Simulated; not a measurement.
# What HF and r²SCAN cost for CHClFTe

CHClFTe has 5 atoms, and is taken here as neutral and with spin multiplicity 2. A run at the r²SCAN-D4/def2-SVP level (77 basis functions) finished in 12 s, on 1 thread of an AMD EPYC (Zen 3). Every run below took under a minute.

Neighbour distances: Te–Cl 2.38 Å, C–Cl 1.74 Å, C–F 1.37 Å, C–H 1.09 Å. Single points, computed with an electronic-structure code. Settings: unrestricted. Each run used 1 thread of an AMD EPYC (Zen 3).
- r²SCAN-D4 (def2-SVP, 77 functions; no search from other starts; core potential): 12 s; energy −866.37907 hartree
- HF (STO-3G, 47 functions): 11 s; energy −7137.57585 hartree

No cost ratio is given, since the runs differ in settings.

The r²SCAN-D4/def2-SVP run was launched with `dft run input.yaml --threads 1 --pin off --max-ram 2610MiB --events-out events.jsonl --progress --plain --runs-dir runs`.

Times are wall-clock times, each measured once on a host shared with other jobs, which makes it rough. The program was a development build of December 2026, and later builds may differ in speed. Unless noted, its times include a search for a lower state from other starts. The results hold for the settings shown, and need not be converged.
